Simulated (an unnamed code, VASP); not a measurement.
# The cost of calculations on NaOs

The system is a crystal of composition NaOs. A run at the r²SCAN level (2 atoms, 6×6×6 k mesh) took 56 s in VASP, with 1 MPI rank on an AMD EPYC 7R43 (Zen 3).

Starting cell: 2 atoms, space group Fm-3m, edges of 3.832 Å, angles of 60°, 19.90 Å³ per atom. Relaxation of cell and atoms, computed with the unnamed code. Settings: plane waves to 420 eV with PAW; a 6×6×6 k mesh; no spin polarisation; PBE. Result: relaxed volume 19.53 Å³/atom, no gap.

Another cell: 2 atoms, space group Fm-3m, edges of 3.751 Å, angles of 60°, 18.66 Å³ per atom. Single point with fields on a grid, run with VASP 6.6.1. Settings: plane waves to 520 eV with PAW (Na_pv, Os); a 6×6×6 k mesh; no spin polarisation. r²SCAN took 56 s with 1 MPI rank on an AMD EPYC 7R43 (Zen 3). Result: no gap, pressure −0.4 GPa.

The time of r²SCAN includes a first step with PBE, which took 8.1 s.

Each step of the r²SCAN run was launched with `mpirun -np 1 vasp_std > vasp.out`.

Times are wall-clock times, each measured once on a host shared with other jobs, which makes it rough. The unnamed code was a development build of December 2026. Results belong to these settings; their convergence is not shown here.
